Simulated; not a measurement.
TaNO at 5 levels of theory: results, times and hardware

The system is a crystal of composition TaNO. A run at the HSE06 level (12 atoms, 4×4×4 k mesh) needed 1.8 min, on one NVIDIA H100 GPU and 2 threads of an AMD EPYC 7R13 (Zen 3).

Cell: 12 atoms, space group P2_1/c, edges of 4.972, 5.035 and 5.186 Å, angles of 90°, 99.6° and 90°, 10.67 Å³ per atom. Single points with forces, stress and bands on a path, run with an electronic-structure code. Settings: no spin polarisation. Each run used one NVIDIA H100 GPU and 2 threads of an AMD EPYC 7R13 (Zen 3).

Method  Basis        k mesh  Gap (eV)  Pressure (GPa)  Largest force (eV/Å)  Wall time  Notes
PBE     PAW, 420 eV  6×6×6   1.98      5.8             0.139                 9.2 s
r²SCAN  PAW, 500 eV  6×6×6   2.34      0.0             0.003                 11 s
HSE06   PAW, 420 eV  4×4×4   3.15      −2.1            0.109                 1.8 min    also fields on a grid
PBE0    PAW, 420 eV  4×4×4   3.89      −2.0            0.109                 2.1 min

No ratio to PBE is drawn for r²SCAN, HSE06 or PBE0, since the runs differ in settings.

Starting cell: 12 atoms, space group P2_1/c, edges of 5.004, 5.062 and 5.222 Å, angles of 90°, 99.7° and 90°, 10.86 Å³ per atom. Relaxations of cell and atoms, computed with an electronic-structure code. Settings: a 6×6×6 k mesh; no spin polarisation. Each one ran with one NVIDIA H100 GPU and 2 threads of an AMD EPYC 7R13 (Zen 3).

Method  Basis        Relaxed volume (Å³/atom)  Gap (eV)  Wall time  Notes
PBEsol  PAW, 420 eV  10.57                     1.87      18 s       also fields on a grid
r²SCAN  PAW, 500 eV  10.67                     2.34      38 s

No cost ratio is given, since the runs differ in settings.

Each time is the wall time of a single run on a shared host, where other jobs can slow it. Other jobs may have used the GPU too. The program was a development build of December 2026, and later builds may differ in speed. Gaps are read on the k mesh, which can miss the band edges. Results belong to these settings; their convergence is not shown here.
